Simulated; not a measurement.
# What PBE and PBE0 cost for Sn13H20

Sn13H20 has 33 atoms, and is taken here with a charge of +1 and with spin multiplicity 2. A run at the PBE0-D4/def2-TZVP level (770 basis functions) finished in 39 s, on one NVIDIA H100 GPU and 2 threads of an AMD EPYC 7R13 (Zen 3).

Neighbour distances: Sn–Sn 2.81 to 2.82 Å, Sn–H 1.73 to 1.74 Å. Single points, computed with an electronic-structure code. Settings: def2-TZVP (770 functions); unrestricted; no search from other starts; density fitting; core potential. Hardware for each run: one NVIDIA H100 GPU and 2 threads of an AMD EPYC 7R13 (Zen 3).
- PBE-D4 (started from an earlier run): 16 s; energy −2797.89618 hartree
- PBE0-D4: 39 s; energy −2798.03303 hartree

No cost ratio is given, since the runs differ in settings.

The PBE0-D4 run was launched with `dft run in.yaml --threads 2 --pin off --events-out ev --progress --plain --max-ram 32768MiB --backend cuda --devices 0, --max-vram 18GiB`.

Each time is the wall time of a single run on a shared host, where other jobs can slow it. Other jobs may have used the GPU too. The program was a development build of December 2026, and later builds may differ in speed. Results belong to these settings; their convergence is not shown here.
